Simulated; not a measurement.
# The cost of calculations on C10H24N2O2W

C10H24N2O2W has 39 atoms, and is taken here as neutral and with spin multiplicity 1. A run at the RPA@PBE/def2-TZVP level (618 basis functions) needed 13 s, on one NVIDIA H100 GPU and 2 threads of an AMD EPYC 7R13 (Zen 3), building on an earlier run. Every run below took under a minute.

Neighbour distances include: W–O 1.91 Å, W–N 1.78 Å, C–O 1.44 Å, C–N 1.42 Å. Single points, run with an electronic-structure code. Settings: def2-TZVP (618 functions); no search from other starts; core potential; started from an earlier run. Hardware for each run: one NVIDIA H100 GPU and 2 threads of an AMD EPYC 7R13 (Zen 3).

| Method | Energy (hartree) | Correlation energy (hartree) | HOMO–LUMO gap (eV) | Dipole (D) | Wall time | Notes |
| --- | --- | --- | --- | --- | --- | --- |
| PBE-D4 | −722.21717 | – | 3.96 | 1.12 | 8.5 s | density fitting; also forces |
| r²SCAN-D4 | −722.64650 | – | 4.31 | – | 11 s | density fitting |
| B3LYP-D4 | −723.07011 | – | 5.54 | – | 5.0 s | density fitting |
| PBE0-D4 | −722.20727 | – | 5.98 | – | 9.0 s | density fitting |
| MP2 | −721.06195 | −3.06267 | – | – | 11 s | 14 frozen orbitals |
| RPA@PBE | −722.59090 | −4.77770 | – | – | 13 s | 14 frozen orbitals |

No ratio to PBE-D4 is drawn for the higher levels, since the runs differ in settings.

Another geometry was used too. Neighbour distances include: W–O 1.95 to 2.01 Å, W–N 1.68 to 1.77 Å, C–O 1.22 to 1.45 Å, C–N 1.53 to 1.57 Å. No bond of normal length joins C10H23N2O2W and H, which come within 1.37 Å. The geometry need not be a minimum. Single point with forces, run with an electronic-structure code. Settings: def2-SVP (348 functions); no search from other starts; core potential. B2PLYP (14 frozen orbitals) took 18 s on one NVIDIA H100 GPU and 2 threads of an AMD EPYC 7R13 (Zen 3). Result: energy −721.03955 hartree.

The RPA@PBE/def2-TZVP run was launched with `dft run in.yaml --threads 2 --pin off --events-out ev --progress --plain --max-ram 32768MiB --backend cuda --devices 0, --max-vram 18GiB`.

Each time is the wall time of a single run on a shared host, where other jobs can slow it. Other jobs may have used the GPU too. The program was a development build of December 2026, and later builds may differ in speed. The results hold for the settings shown, and need not be converged.
